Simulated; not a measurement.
# The cost of calculations on C2H8BGa

C2H8BGa has 12 atoms, and is taken here as neutral and with spin multiplicity 1. A run at the r²SCAN-D4/def2-SVP level (114 basis functions) finished in 1.9 s, on 2 threads of an Arm Neoverse V2. Every run below took under ten seconds.

Neighbour distances: Ga–C 2.47 Å, B–C 1.63 to 1.71 Å, C–H 1.09 to 1.10 Å, B–H 1.20 Å. Single points, computed with an electronic-structure code. Hardware for each run: 2 threads of an Arm Neoverse V2.
- r²SCAN-D4 (def2-SVP, 114 functions; no search from other starts): 1.9 s; energy −2030.25576 hartree
- HF (STO-3G, 41 functions): 0.88 s; energy −2004.54991 hartree

No cost ratio is given, since the runs differ in settings.

The r²SCAN-D4/def2-SVP run was launched with `dft run input.yaml --threads 2 --pin off --max-ram 4350MiB --events-out events.jsonl --progress --plain --runs-dir runs`.

Times are wall-clock times, each measured once on a host shared with other jobs, which makes it rough. The times of the program are those of a development build of December 2026. Unless noted, its times include a search for a lower state from other starts. The results hold for the settings shown, and need not be converged.
